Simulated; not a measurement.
What HF and r²SCAN cost for ZnInNO

ZnInNO has 4 atoms, and is taken here as neutral and with spin multiplicity 3, which need not be its ground state. A run at the r²SCAN-D4/def2-SVP level (85 basis functions) took 4.8 s, on 2 threads of an Arm Neoverse V1. Every run below took under a minute.

Neighbour distances include: Zn–In 2.88 Å, In–O 2.59 Å, In–N 2.21 Å, Zn–O 2.30 Å. Single points, run with an electronic-structure code. Settings: unrestricted. Each one ran with 2 threads of an Arm Neoverse V1.

Method     Basis                    Energy (hartree)  Wall time  Notes
r²SCAN-D4  def2-SVP (85 functions)  −2099.06815       4.8 s      no search from other starts; core potential
HF         STO-3G (55 functions)    −7567.90083       53 s

No ratio is drawn from the two times, since the runs differ in settings. ⟨S²⟩ of the unrestricted determinant reaches 4.05, against 2.00 for a pure spin state.

The r²SCAN-D4/def2-SVP run was launched with:
    dft run input.yaml --threads 2 --pin off --max-ram 4350MiB --events-out events.jsonl --progress --plain --runs-dir runs

Each time is the wall time of a single run on a host shared with other jobs, which makes it rough. The program was a development build of December 2026, and later builds may differ in speed. Unless noted, its times include a search for a lower state from other starts. Results belong to these settings; their convergence is not shown here.
